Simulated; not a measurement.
# VO2F2: results and run times by method

VO2F2 has 5 atoms, and is taken here as neutral and with spin multiplicity 2. A run at the PBE0-D4/def2-TZVPD level (208 basis functions) took 11 s, on 4 threads of an Arm Neoverse N1, building on an earlier run. Every run below took under a minute.

Neighbour distances: V–F 1.82 Å, V–O 1.62 Å. Single points, run with an electronic-structure code. Settings: def2-TZVPD (208 functions); unrestricted; no search from other starts; started from an earlier run. Hardware for each run: 4 threads of an Arm Neoverse N1.

| Method | Energy (hartree) | Wall time |
| --- | --- | --- |
| PBE-D4 | −1293.89745 | 6.0 s |
| r²SCAN-D4 | −1294.25748 | 13 s |
| PBE0-D4 | −1293.82942 | 11 s |

No ratio to PBE-D4 is drawn for r²SCAN-D4 or PBE0-D4, because of a start from an earlier run.

The PBE0-D4 run was launched with `dft run in.yaml --threads 4 --pin off --events-out ev --progress --plain --max-ram 3916MiB`.

Each time is the wall time of a single run on a host shared with other jobs, which makes it rough. The times of the program are those of a development build of December 2026. The results hold for the settings shown, and need not be converged.
